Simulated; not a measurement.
# SiS4: results and run times by method

The system is a crystal of composition SiS4. A relaxation of cell and atoms at the r²SCAN level (10 atoms, 4×4×2 k mesh) finished in 8.9 min, on 1 thread of an Intel Xeon Platinum 8259CL (Cascade Lake).

Starting cell: 10 atoms, space group P2_1/m, edges of 6.882, 4.711 and 7.657 Å, angles of 90°, 93.3° and 90°, 24.79 Å³ per atom. Relaxations of cell and atoms, computed with an electronic-structure code. Settings: no spin polarisation.
- PBE (plane waves to 420 eV with PAW; 6×8×6 mesh; also fields on a grid): 11 min on 1 thread of an Intel Xeon 6975P-C (Granite Rapids); relaxed volume 25.60 Å³/atom, no gap
- r²SCAN (plane waves to 500 eV with PAW; 4×4×2 mesh): 8.9 min on 1 thread of an Intel Xeon Platinum 8259CL (Cascade Lake); relaxed volume 22.26 Å³/atom, no gap

No cost ratio is given, since the runs differ in hardware and settings.

The r²SCAN run was launched with `dft run input.yaml --threads 1 --pin off --max-ram 2560MiB --backend cpu --events-out ev --progress --plain --runs-dir out`.

Each time is the wall time of a single run on a host shared with other jobs, which makes it rough. The program was a development build of December 2026, and later builds may differ in speed. Results belong to these settings; their convergence is not shown here.
